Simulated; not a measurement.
# Timings for C3H6BN3: r²SCAN, CCSD(T) and more

C3H6BN3 (SMILES Bc1cncn1N) has 13 atoms, and is taken here as neutral and with spin multiplicity 1. A run at the CCSD(T)/def2-SVP level (128 basis functions) needed 28 s, on 2 threads of an Intel Xeon Platinum 8259CL (Cascade Lake).

Neighbour distances include: N–N 1.40 Å, C–N 1.34 to 1.41 Å, C–C 1.41 Å, B–C 1.51 Å. Single points, run with an electronic-structure code. Each one ran with 2 threads of an Intel Xeon Platinum 8259CL (Cascade Lake).

| Method | Basis | Energy (hartree) | Correlation energy (hartree) | HOMO–LUMO gap (eV) | Dipole (D) | Wall time | Notes |
| --- | --- | --- | --- | --- | --- | --- | --- |
| PBE0 | def2-SVPD (188 functions) | −306.42526 | – | 5.32 | 2.63 | 8.1 s | also forces |
| MP2 | def2-TZVPP (301 functions) | −306.37444 | −1.18551 | – | – | 15 s | 7 frozen orbitals |
| CCSD(T) | def2-SVP (128 functions) | −305.89788 | −1.05116 | – | – | 28 s | 7 frozen orbitals |

No ratio to PBE0/def2-SVPD is drawn for MP2/def2-TZVPP or CCSD(T)/def2-SVP, since the runs differ in settings.

Another geometry was used too. Neighbour distances include: N–N 1.39 Å, C–N 1.32 to 1.39 Å, C–C 1.40 Å, B–C 1.51 Å. Single point, computed with an electronic-structure code. Settings: def2-SVP (128 functions); no search from other starts. r²SCAN-D4 took 2.5 s on 2 threads of an Intel Xeon Platinum 8259CL (Cascade Lake). Result: energy −306.58052 hartree, HOMO–LUMO gap 3.54 eV.

The CCSD(T)/def2-SVP run was launched with `dft run input.yaml --threads 2 --pin off --max-ram 5220MiB --events-out events.jsonl --progress --plain --runs-dir runs`.

Each time is the wall time of a single run on a shared host, where other jobs can slow it. The program was a development build of December 2026, and later builds may differ in speed. Unless noted, its times include a search for a lower state from other starts. The results hold for the settings shown, and need not be converged.
